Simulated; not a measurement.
# The cost of calculations on Ga48AsO71

The system is a supercell of composition Ga48AsO71. A run at the HSE06 level (120 atoms, 1×1×1 shifted k mesh) finished in 2.8 min, on one NVIDIA GB300 GPU and 8 threads of an Arm Neoverse V2. Every run below took under five minutes.

Cell: 120 atoms, edges of 12.277, 9.142 and 11.621 Å, angles of 90°, 103.7° and 90°, 10.56 Å³ per atom. Single point with forces, populations and analysis of states, computed with an electronic-structure code. Settings: plane waves to 420 eV with PAW; a 1×1×1 shifted k mesh; spin-polarised; symmetry off. HSE06 took 2.8 min on one NVIDIA GB300 GPU and 8 threads of an Arm Neoverse V2. Result: gap 2.00 eV, largest force 0.269 eV/Å, net moment 1.00 μB.

Starting cell: 120 atoms, edges of 12.277, 9.142 and 11.621 Å, angles of 90°, 103.7° and 90°, 10.56 Å³ per atom. Its atoms' positions may differ from those above. Relaxation of the atoms, computed with an electronic-structure code. Further output: populations. Settings: plane waves to 420 eV with PAW; a 1×1×1 shifted k mesh; spin-polarised; symmetry off. PBEsol took 30 s on one NVIDIA GB300 GPU and 8 threads of an Arm Neoverse V2. Result: gap 0.66 eV, net moment 1.00 μB.

The HSE06 run was launched with `dft run in.yaml --threads 8 --pin off --max-ram 118750MiB --runs-dir r --events-out ev --progress --plain --backend cuda --devices 0,`.

Each time is the wall time of a single run on a host shared with other jobs, which makes it rough. Other jobs may have used the GPU too. The program was a development build of December 2026, and later builds may differ in speed. With spin, its times can include a search for a lower state. Gaps lie between the cell's highest filled and lowest empty level on the k mesh. Results belong to these settings; their convergence is not shown here.
